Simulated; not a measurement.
# The cost of calculations on MgSi2H4ClF

MgSi2H4ClF has 9 atoms, and is taken here as neutral and with spin multiplicity 1. A run at the CCSD(T)/def2-SVP level (106 basis functions) needed 8.4 s, on 2 threads of an Intel Xeon at 2.7 GHz. Every run below took under a minute.

Neighbour distances include: Mg–Cl 2.22 Å, Si–Si 2.34 Å, Mg–Si 2.60 to 3.07 Å, Si–F 1.74 Å. Single points, run with an electronic-structure code. Each one ran with 2 threads of an Intel Xeon at 2.7 GHz.
- PBE0 (def2-TZVPD, 243 functions; also forces): 9.9 s; energy −1341.13582 hartree, HOMO–LUMO gap 5.64 eV, dipole 4.12 D
- MP2 (def2-TZVPP, 245 functions; 17 frozen orbitals): 6.6 s; energy −1339.85055 hartree, correlation energy −0.88165 hartree
- CCSD(T) (def2-SVP, 106 functions; 17 frozen orbitals): 8.4 s; energy −1339.03118 hartree, correlation energy −0.61829 hartree

No ratio to PBE0/def2-TZVPD is drawn for MP2/def2-TZVPP or CCSD(T)/def2-SVP, since the runs differ in settings.

The CCSD(T)/def2-SVP run was launched with `dft run input.yaml --threads 2 --pin off --max-ram 4350MiB --events-out events.jsonl --progress --plain --runs-dir runs`.

Times are wall-clock times, each measured once on a host shared with other jobs, which makes it rough. The program was a development build of December 2026, and later builds may differ in speed. Unless noted, its times include a search for a lower state from other starts. The results hold for the settings shown, and need not be converged.
